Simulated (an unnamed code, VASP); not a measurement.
What PBE and B3LYP cost for HgSe

The system is a crystal of composition HgSe. A run at the B3LYP level (2 atoms, 4×4×4 k mesh) finished in 6.5 s in the unnamed code, on one NVIDIA H100 GPU and 2 threads of an AMD EPYC 7R13 (Zen 3).

Cell: 2 atoms, space group Fm-3m, edges of 4.108 Å, angles of 60°, 24.51 Å³ per atom. Single points with forces and stress, run with the unnamed code. Settings: no spin polarisation.

Method   Basis        k mesh  Gap (eV)  Pressure (GPa)  Wall time  Hardware                                             Notes
PBE      PAW, 420 eV  6×6×6   none      −0.6            1.4 s      1 thread, Intel Xeon Platinum 8259CL (Cascade Lake)
r²SCAN   PAW, 500 eV  8×8×8   none      −2.2            9.1 s      2 threads, Arm Neoverse V1                           also bands on a path, fields on a grid and band characters
HF       PAW, 420 eV  4×4×4   3.78      3.8             30 s       1 × NVIDIA H100 + 2 threads, AMD EPYC 7R13 (Zen 3)
B3LYP    PAW, 420 eV  4×4×4   none      2.4             6.5 s      1 × NVIDIA H100 + 2 threads, AMD EPYC 7R13 (Zen 3)
PBE0     PAW, 420 eV  4×4×4   none      −2.0            15 s       1 × NVIDIA H100 + 2 threads, AMD EPYC 7R13 (Zen 3)
PBEsol0  PAW, 420 eV  4×4×4   none      −4.7            19 s       1 × NVIDIA H100 + 2 threads, AMD EPYC 7R13 (Zen 3)

No ratio to PBE is drawn for the higher levels, since the runs differ in hardware and settings.

The starting cell is the same as above. Relaxations of cell and atoms, run with VASP 6.6.1. Settings: no spin polarisation.

Method     Basis                 k mesh  Relaxed volume (Å³/atom)  Gap (eV)  Hardware
PBEsol-D4  PAW (Hg, Se), 600 eV  8×8×8   22.44                     none      1 MPI rank, AMD EPYC 9R14 (Zen 4)
HSE06      PAW (Hg, Se), 500 eV  4×4×4   23.84                     none      1 MPI rank, Intel Xeon Platinum 8375C (Ice Lake)

Starting cell: 2 atoms, space group Fm-3m, edges of 4.097 Å, angles of 60°, 24.32 Å³ per atom. Relaxations of cell and atoms, run with the unnamed code. Settings: no spin polarisation.

Method  Basis              k mesh    Relaxed volume (Å³/atom)  Gap (eV)  Wall time  Hardware                    Notes
PBE     all-electron LAPW  12×12×12  26.24                     0.27      1.7 min    1 thread, Arm Neoverse V1
r²SCAN  PAW, 500 eV        8×8×8     23.62                     none      22 s       2 threads, Arm Neoverse N1  also fields on a grid

No ratio is drawn from the two times, since the runs differ in hardware and settings.

The r²SCAN (relaxation) run was launched with:
    dft run input.yaml --threads 2 --pin off --max-ram 2211MiB --backend cpu --events-out ev --progress --plain --runs-dir out

Times are wall-clock times, each measured once on a host shared with other jobs, which makes it rough. Other jobs may have used the GPU too. The times of the unnamed code are those of a development build of December 2026. Gaps are read on the k mesh, which can miss the band edges. The 4×4×4 mesh is coarse, and a denser one would cost more. The results hold for the settings shown, and need not be converged.
